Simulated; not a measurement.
# Timings for Ge2SiNH5: r²SCAN, CCSD(T) and more

Ge2SiNH5 (SMILES [NH+]1=[Ge-][SiH2][GeH2]1) has 9 atoms, and is taken here as neutral and with spin multiplicity 1. A run at the CCSD(T)/def2-SVP level (121 basis functions) finished in 11 s, on 2 threads of an Intel Xeon 6975P-C (Granite Rapids). Every run below took under a minute.

Neighbour distances include: Ge–Si 2.42 to 2.58 Å, Ge–N 1.87 to 1.92 Å, Ge–H 1.57 Å, Si–H 1.51 Å. Single points, run with an electronic-structure code. Hardware for each run: 2 threads of an Intel Xeon 6975P-C (Granite Rapids).

| Method | Basis | Energy (hartree) | Correlation energy (hartree) | HOMO–LUMO gap (eV) | Dipole (D) | Wall time | Notes |
| --- | --- | --- | --- | --- | --- | --- | --- |
| PBE0 | def2-TZVPD (233 functions) | −4500.58563 | – | 3.87 | 0.76 | 7.2 s | also forces |
| MP2 | def2-TZVPP (239 functions) | −4497.87781 | −0.82015 | – | – | 7.2 s | 24 frozen orbitals |
| CCSD(T) | def2-SVP (121 functions) | −4497.12310 | −0.76354 | – | – | 11 s | 24 frozen orbitals |

No ratio to PBE0/def2-TZVPD is drawn for MP2/def2-TZVPP or CCSD(T)/def2-SVP, since the runs differ in settings.

Another geometry was used too. Neighbour distances include: Ge–Si 2.39 to 2.50 Å, Ge–N 1.79 to 1.90 Å, Ge–H 1.55 Å, Si–H 1.48 Å. Single point, computed with an electronic-structure code. Settings: def2-SVP (121 functions); no search from other starts. r²SCAN-D4 took 1.9 s on 2 threads of an Intel Xeon 6975P-C (Granite Rapids). Result: energy −4500.53040 hartree, HOMO–LUMO gap 2.78 eV.

The CCSD(T)/def2-SVP run was launched with `dft run input.yaml --threads 2 --pin off --max-ram 4350MiB --events-out events.jsonl --progress --plain --runs-dir runs`.

Each time is the wall time of a single run on a shared host, where other jobs can slow it. The program was a development build of December 2026, and later builds may differ in speed. Unless noted, its times include a search for a lower state from other starts. The results hold for the settings shown, and need not be converged.
